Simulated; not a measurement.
# The cost of calculations on As2P

As2P has 3 atoms, and is taken here with a charge of +1 and with spin multiplicity 3, which need not be its ground state. A run at the PBE0-D4/def2-TZVP level (133 basis functions) finished in 3.4 s, on 4 threads of an Arm Neoverse V2. Every run below took under ten seconds.

Neighbour distances: As–As 2.46 Å, As–P 2.19 Å. Single points, run with an electronic-structure code. Settings: def2-TZVP (133 functions); unrestricted; no search from other starts. Each one ran with 4 threads of an Arm Neoverse V2.

| Method | Energy (hartree) | Wall time | Notes |
| --- | --- | --- | --- |
| PBE-D4 | −4811.98224 | 1.5 s | started from an earlier run |
| r²SCAN-D4 | −4812.75031 | 4.5 s | started from an earlier run |
| PBE0-D4 | −4812.12583 | 3.4 s |  |

No ratio to PBE-D4 is drawn for r²SCAN-D4 or PBE0-D4, because of different settings or a start from an earlier run.

The PBE0-D4 run was launched with `dft run in.yaml --threads 4 --pin off --events-out ev --progress --plain --max-ram 3916MiB`.

Times are wall-clock times, each measured once on a shared host, where other jobs can slow it. The times of the program are those of a development build of December 2026. The results hold for the settings shown, and need not be converged.
